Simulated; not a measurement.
# Al2H2O2Cl2F2: results and run times by method

Al2H2O2Cl2F2 has 10 atoms, and is taken here as neutral and with spin multiplicity 1. A run at the r²SCAN-D4/def2-SVP level (138 basis functions) finished in 4.5 s, on 2 threads of an Intel Xeon Platinum 8488C (Sapphire Rapids). Every run below took under ten seconds.

Neighbour distances include: Al–Cl 2.02 to 2.18 Å, Al–Al 2.86 Å, Al–F 1.65 Å, Al–O 1.63 to 1.84 Å. Single points, computed with an electronic-structure code. Hardware for each run: 2 threads of an Intel Xeon Platinum 8488C (Sapphire Rapids).

| Method | Basis | Energy (hartree) | HOMO–LUMO gap (eV) | Wall time | Notes |
| --- | --- | --- | --- | --- | --- |
| r²SCAN-D4 | def2-SVP (138 functions) | −1756.09811 | 7.46 | 4.5 s | no search from other starts |
| HF | STO-3G (58 functions) | −1732.55306 | – | 0.71 s |  |

No ratio is drawn from the two times, since the runs differ in settings.

The r²SCAN-D4/def2-SVP run was launched with `dft run input.yaml --threads 2 --pin off --max-ram 6090MiB --events-out events.jsonl --progress --plain --runs-dir runs`.

Times are wall-clock times, each measured once on a host shared with other jobs, which makes it rough. The times of the program are those of a development build of December 2026. Unless noted, its times include a search for a lower state from other starts. Results belong to these settings; their convergence is not shown here.
